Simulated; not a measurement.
# CuBHSO2F: results and run times by method

CuBHSO2F has 7 atoms, and is taken here as neutral and with spin multiplicity 1. A run at the r²SCAN-D4/def2-SVP level (110 basis functions) finished in 2.1 s, on 2 threads of an Arm Neoverse V2. Every run below took under ten seconds.

Neighbour distances include: Cu–S 2.12 Å, Cu–O 1.78 Å, Cu–B 2.29 Å, S–F 1.72 Å. Single points, computed with an electronic-structure code. Hardware for each run: 2 threads of an Arm Neoverse V2.
- r²SCAN-D4 (def2-SVP, 110 functions; no search from other starts): 2.1 s; energy −2313.80615 hartree
- HF (STO-3G, 48 functions): 1.4 s; energy −2284.14664 hartree

No cost ratio is given, since the runs differ in settings.

The r²SCAN-D4/def2-SVP run was launched with `dft run input.yaml --threads 2 --pin off --max-ram 4350MiB --events-out events.jsonl --progress --plain --runs-dir runs`.

Each time is the wall time of a single run on a shared host, where other jobs can slow it. The times of the program are those of a development build of December 2026. Unless noted, its times include a search for a lower state from other starts. Results belong to these settings; their convergence is not shown here.
